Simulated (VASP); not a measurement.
# What PBEsol and r²SCAN cost for CoO

The system is a crystal of composition CoO. A relaxation of cell and atoms at the r²SCAN level (4 atoms, 6×6×4 k mesh) needed 16 min in VASP, with 1 MPI rank on an Intel Xeon.

Starting cell: 4 atoms, space group P6_3/mmc, edges of 2.963, 2.963 and 4.593 Å, angles of 90°, 90° and 120°, 8.73 Å³ per atom. Relaxations of cell and atoms, computed with VASP 6.6.1. Further output: populations. Settings: spin-polarised.

| Method | Basis | k mesh | Relaxed volume (Å³/atom) | Gap (eV) | Net moment (μB) | Wall time | Hardware |
| --- | --- | --- | --- | --- | --- | --- | --- |
| PBEsol | PAW (Co, O), 600 eV | 18×18×10 | 9.00 | none | 5.73 | 27 min | 1 MPI rank, Intel Xeon (Emerald Rapids) |
| r²SCAN | PAW (Co, O), 660 eV | 6×6×4 | 9.35 | none | 6.00 | 16 min | 1 MPI rank, Intel Xeon |

No cost ratio is given, since the runs differ in hardware and settings. The time of r²SCAN includes a first relaxation with PBE, which took 2.8 min.

Each step of the r²SCAN run was launched with `mpirun -np 1 vasp_std > vasp.out`.

Each time is the wall time of a single run on a shared host, where other jobs can slow it. The results hold for the settings shown, and need not be converged.
